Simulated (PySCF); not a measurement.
# The cost of calculations on C7H11

C7H11 (SMILES C[c+]1cc1C(C)C) has 18 atoms, and is taken here with a charge of +1 and with spin multiplicity 1. A TDDFT calculation at the PBE0/def2-SVPD level (228 basis functions) took 36 s in PySCF, on 1 thread of an Arm Neoverse V1. Every run below took under a minute.

Neighbour distances: C–C 1.38 to 1.53 Å, C–H 1.07 to 1.10 Å. TDDFT calculation with polarisability, computed with PySCF 2.14.0 (with in-house routines). Settings: def2-SVPD (228 functions); density fitting. PBE0 (6 singlets and 2 triplets) took 36 s on 1 thread of an Arm Neoverse V1. Result: lowest singlet excitation 6.17 eV, HOMO–LUMO gap 7.67 eV.

Neighbour distances: C–C 1.38 to 1.53 Å, C–H 1.07 to 1.10 Å. TDDFT calculation with polarisability, computed with PySCF 2.14.0 (with in-house routines). Settings: IGLO-II (220 functions); density fitting. OPBE (1 singlet and 2 triplets) took 31 s on 1 thread of an Arm Neoverse V2. Result: lowest singlet excitation 5.29 eV, HOMO–LUMO gap 5.25 eV.

Times are wall-clock times, each measured once on a shared host, where other jobs can slow it. Results belong to these settings; their convergence is not shown here.
